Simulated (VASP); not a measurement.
# Ti4C at 2 levels of theory: results, times and hardware

The system is a slab of composition Ti4C. A run at the r²SCAN level (5 atoms, 12×12×1 k mesh) took 13 min in VASP, with 1 MPI rank on an Intel Xeon Platinum 8488C (Sapphire Rapids).

Cell: 5 atoms, edges of 2.936, 2.936 and 25.954 Å, angles of 90°, 90° and 120°. Single points with forces, stress and fields on a grid, run with VASP 6.6.1. Settings: plane waves to 520 eV with PAW (C, Ti_sv); a 12×12×1 k mesh; no spin polarisation.

| Method | Gap (eV) | Largest force (eV/Å) | Wall time | Hardware |
| --- | --- | --- | --- | --- |
| PBE | none | 0.379 | 7.4 min | 1 MPI rank, AMD EPYC 7R43 (Zen 3) |
| r²SCAN | none | 0.366 | 13 min | 1 MPI rank, Intel Xeon Platinum 8488C (Sapphire Rapids) |

No cost ratio is given, since the runs differ in hardware. The time of r²SCAN includes a first step with PBE, which took 2.7 min.

Each step of the r²SCAN run was launched with `mpirun -np 1 vasp_std > vasp.out`.

Each time is the wall time of a single run on a host shared with other jobs, which makes it rough. Results belong to these settings; their convergence is not shown here.
